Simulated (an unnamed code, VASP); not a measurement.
# What PBE and HSE06 cost for Ge5Si

The system is a crystal of composition Ge5Si. A run at the HSE06 level (6 atoms, 6×6×2 k mesh) finished in 40 s in the unnamed code, on one NVIDIA H100 GPU and 2 threads of an AMD EPYC 7R13 (Zen 3).

Cell: 6 atoms, space group P3m1, edges of 3.984, 3.984 and 9.730 Å, angles of 90°, 90° and 120°, 22.29 Å³ per atom. Single points with forces and stress, run with the unnamed code. Settings: no spin polarisation.
- PBE (plane waves to 420 eV with PAW; 12×12×4 mesh; also bands on a path): 20 s on 2 threads of an AMD EPYC 7R13 (Zen 3); gap 0.35 eV, pressure 2.8 GPa, largest force 0.052 eV/Å
- r²SCAN (plane waves to 500 eV with PAW; 6×6×2 mesh): 5.3 s on 4 threads of an Arm Neoverse V2; gap 0.64 eV, pressure 0.0 GPa, largest force 0.003 eV/Å
- HSE06 (plane waves to 420 eV with PAW; 6×6×2 mesh; also bands on a path): 40 s on one NVIDIA H100 GPU and 2 threads of an AMD EPYC 7R13 (Zen 3); gap 0.97 eV, pressure 0.4 GPa, largest force 0.010 eV/Å
- PBE0 (plane waves to 420 eV with PAW; 6×6×2 mesh; also bands on a path and fields on a grid): 49 s on one NVIDIA H100 GPU and 2 threads of an AMD EPYC 7R13 (Zen 3); gap 1.57 eV, pressure 0.1 GPa, largest force 0.011 eV/Å

No ratio to PBE is drawn for r²SCAN, HSE06 or PBE0, since the runs differ in hardware and settings.

Starting cell: 6 atoms, space group P3m1, edges of 4.034, 4.034 and 9.881 Å, angles of 90°, 90° and 120°, 23.21 Å³ per atom. Relaxation of cell and atoms, computed with VASP 6.6.1. Settings: plane waves to 600 eV with PAW (Ge_d, Si); a 6×6×2 k mesh; no spin polarisation. r²SCAN result: relaxed volume 22.30 Å³/atom, gap 0.62 eV.

r²SCAN includes a first step with PBE.

Each step of the r²SCAN (VASP) run was launched with `mpirun -np 1 vasp_std > vasp.out`.

Each time is the wall time of a single run on a host shared with other jobs, which makes it rough. Other jobs may have used the GPU too. The times of the unnamed code are those of a development build of December 2026. Gaps are read on the k mesh, which can miss the band edges. Results belong to these settings; their convergence is not shown here.
